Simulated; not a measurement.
# Timings for AlSiN2HCl: HF and r²SCAN

AlSiN2HCl (SMILES [Cl][AlH-]1[N]2[Si]=[N+]21) has 6 atoms, and is taken here as neutral and with spin multiplicity 2. A run at the r²SCAN-D4/def2-SVP level (87 basis functions) needed 1.5 s, on 2 threads of an Intel Xeon 6975P-C (Granite Rapids). Every run below took under ten seconds.

Neighbour distances include: Al–Cl 2.03 Å, Si–N 1.73 Å, Al–N 1.87 Å, N–N 1.41 Å. Single points, computed with an electronic-structure code. Settings: unrestricted. Each run used 2 threads of an Intel Xeon 6975P-C (Granite Rapids).
- r²SCAN-D4 (def2-SVP, 87 functions; no search from other starts): 1.5 s; energy −1101.70616 hartree
- HF (STO-3G, 38 functions): 0.20 s; energy −1087.35723 hartree

No ratio is drawn from the two times, since the runs differ in settings.

The r²SCAN-D4/def2-SVP run was launched with `dft run input.yaml --threads 2 --pin off --max-ram 4350MiB --events-out events.jsonl --progress --plain --runs-dir runs`.

Each time is the wall time of a single run on a host shared with other jobs, which makes it rough. The program was a development build of December 2026, and later builds may differ in speed. Unless noted, its times include a search for a lower state from other starts. The results hold for the settings shown, and need not be converged.
